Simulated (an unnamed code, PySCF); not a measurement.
# What PBE cost for C4H5ClSi

C4H5ClSi (SMILES ClC1=C[SiH2]C=C1) has 11 atoms, and is taken here as neutral and with spin multiplicity 1. A run at the MP2/def2-TZVPP level (278 basis functions) finished in the unnamed code, on 2 threads of an Intel Xeon at 2.5 GHz (Skylake/Cascade Lake).

Neighbour distances include: C–Cl 1.73 Å, Si–C 1.87 to 1.88 Å, C–C 1.35 to 1.48 Å, Si–H 1.49 Å. NMR calculations, run with PySCF 2.14.0 (with in-house routines). Settings: pcSseg-2 (300 functions); density fitting. Hardware for each run: 1 thread of an Arm Neoverse V1.

| Method | Mean C shielding (ppm) | Mean H shielding (ppm) | HOMO–LUMO gap (eV) | Wall time |
| --- | --- | --- | --- | --- |
| BLYP | 27.2 | 25.60 | 3.22 | 85 s |
| PBE | 31.7 | 25.29 | 3.24 | 75 s |
| B3LYP | 29.5 | 25.63 | 4.74 | 72 s |
| PBE0 | 34.6 | 25.39 | 5.14 | 62 s |
| WP04 | 23.0 | 26.23 | 4.21 | 68 s |

On like hardware and at like settings, PBE0 took about 0.83 times as long as PBE. A ratio under one can come from fewer iterations or a quieter host. No ratio to PBE is drawn for B3LYP, because of possibly different loads on the hosts.

Another geometry was used too. Neighbour distances include: C–Cl 1.75 Å, Si–C 1.88 Å, C–C 1.35 to 1.49 Å, Si–H 1.49 Å. Single points, run with the unnamed code. Each one ran with 2 threads of an Intel Xeon at 2.5 GHz (Skylake/Cascade Lake).

| Method | Basis | Energy (hartree) | Correlation energy (hartree) | Notes |
| --- | --- | --- | --- | --- |
| MP2 | def2-TZVPP (278 functions) | −903.79265 | −0.93599 | 14 frozen orbitals |
| CCSD(T) | def2-SVP (117 functions) | −903.25768 | −0.83411 | 14 frozen orbitals |

Another geometry was used too. Neighbour distances include: C–Cl 1.73 Å, Si–C 1.88 to 1.89 Å, C–C 1.34 to 1.46 Å, Si–H 1.46 Å. Single point, computed with the unnamed code. Settings: def2-SVP (117 functions); no search from other starts. r²SCAN-D4 result: energy −904.58814 hartree, HOMO–LUMO gap 3.50 eV.

The MP2/def2-TZVPP run was launched with `dft run input.yaml --threads 2 --pin off --max-ram 5220MiB --events-out events.jsonl --progress --plain --runs-dir runs`.

Times are wall-clock times, each measured once on a host shared with other jobs, which makes it rough. The unnamed code was a development build of December 2026. The results hold for the settings shown, and need not be converged.
